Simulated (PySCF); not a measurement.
# The cost of calculations on C4H7FO

C4H7FO (SMILES CCOC=CF) has 13 atoms, and is taken here as neutral and with spin multiplicity 1. An NMR calculation at the PBE0/cc-pVDZ level (119 basis functions) took 7.6 s in PySCF, on 1 thread of an Intel Xeon 6975P-C (Granite Rapids). Every run below took under a minute.

Neighbour distances: C–F 1.35 Å, C–O 1.34 to 1.42 Å, C–C 1.33 to 1.52 Å, C–H 1.08 to 1.10 Å. NMR calculations, computed with PySCF 2.14.0 (with in-house routines). Settings: density fitting. Hardware for each run: 1 thread of an Intel Xeon 6975P-C (Granite Rapids).

| Method | Basis | Mean C shielding (ppm) | Mean H shielding (ppm) | HOMO–LUMO gap (eV) | Wall time | Notes |
| --- | --- | --- | --- | --- | --- | --- |
| CAM-B3LYP | 6-311G** (150 functions) | 94.9 | 28.56 | 10.08 | 13 s | also field gradients |
| PBE0 | cc-pVDZ (119 functions) | 110.8 | 28.28 | 7.67 | 7.6 s |  |

No ratio is drawn from the two times, since the runs differ in settings.

Each time is the wall time of a single run on a shared host, where other jobs can slow it. The results hold for the settings shown, and need not be converged.
